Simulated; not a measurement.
# The cost of calculations on C2H2LiO

C2H2LiO has 6 atoms, and is taken here with a charge of +1 and with spin multiplicity 1. A run at the CCSD(T)/def2-TZVPP level (140 basis functions) took 25 s, on 2 threads of an Intel Xeon at 2.5 GHz (Skylake/Cascade Lake). Every run below took under a minute.

Neighbour distances include: C–O 1.26 Å, C–C 1.22 Å, Li–C 2.10 Å, O–H 0.97 Å. Single points, computed with an electronic-structure code. Hardware for each run: 2 threads of an Intel Xeon at 2.5 GHz (Skylake/Cascade Lake).
- r²SCAN-D4 (def2-SVP, 61 functions; no search from other starts): 2.5 s; energy −159.66027 hartree
- HF (STO-3G, 22 functions): 0.45 s; energy −156.89348 hartree

No cost ratio is given, since the runs differ in settings.

Another geometry was used too. Neighbour distances include: C–O 1.27 Å, C–C 1.22 Å, Li–C 2.09 Å, O–H 0.97 Å. Single point, computed with an electronic-structure code. Settings: def2-TZVPP (140 functions). CCSD(T) (3 frozen orbitals) took 25 s on 2 threads of an Intel Xeon at 2.5 GHz (Skylake/Cascade Lake). Result: energy −159.61976 hartree, correlation energy −0.60959 hartree.

The CCSD(T)/def2-TZVPP run was launched with `dft run input.yaml --threads 2 --pin off --max-ram 4350MiB --events-out events.jsonl --progress --plain --runs-dir runs`.

Times are wall-clock times, each measured once on a shared host, where other jobs can slow it. The program was a development build of December 2026, and later builds may differ in speed. Unless noted, its times include a search for a lower state from other starts. Results belong to these settings; their convergence is not shown here.
